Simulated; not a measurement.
MgCdTe2 at 2 levels of theory: results, times and hardware

The system is a periodic cell of composition MgCdTe2. A run at the r²SCAN level (64 atoms, 1×1×1 shifted k mesh) took 11 s, on one NVIDIA H100 GPU and 4 threads of an AMD EPYC 7R13 (Zen 3). Every run below took under a minute.

Cell: 64 atoms, space group P1, edges of 12.926 Å, angles of 90°, 33.74 Å³ per atom. Single point with forces, populations and analysis of states, computed with an electronic-structure code. Settings: plane waves to 500 eV with PAW; a 1×1×1 shifted k mesh; no spin polarisation; symmetry off. r²SCAN took 11 s on one NVIDIA H100 GPU and 4 threads of an AMD EPYC 7R13 (Zen 3). Result: gap 2.89 eV, largest force 0.153 eV/Å.

Starting cell: 64 atoms, space group P1, edges of 12.928 Å, angles of 90°, 33.76 Å³ per atom. Relaxation of the atoms and part of the cell, run with an electronic-structure code. Further output: populations. Settings: plane waves to 420 eV with PAW; a 1×1×1 shifted k mesh; no spin polarisation; symmetry off. PBEsol took 8.4 s on one NVIDIA H100 GPU and 4 threads of an AMD EPYC 7R13 (Zen 3). Result: relaxed volume 33.74 Å³/atom, gap 2.29 eV.

The r²SCAN run was launched with:
    dft run in.yaml --threads 4 --pin off --max-ram 42750MiB --runs-dir r --events-out ev --progress --plain --backend cuda --devices 0, --max-vram 37GiB

Each time is the wall time of a single run on a host shared with other jobs, which makes it rough. Other jobs may have used the GPU too. The times of the program are those of a development build of December 2026. Gaps are read on the k mesh, which can miss the band edges. Results belong to these settings; their convergence is not shown here.
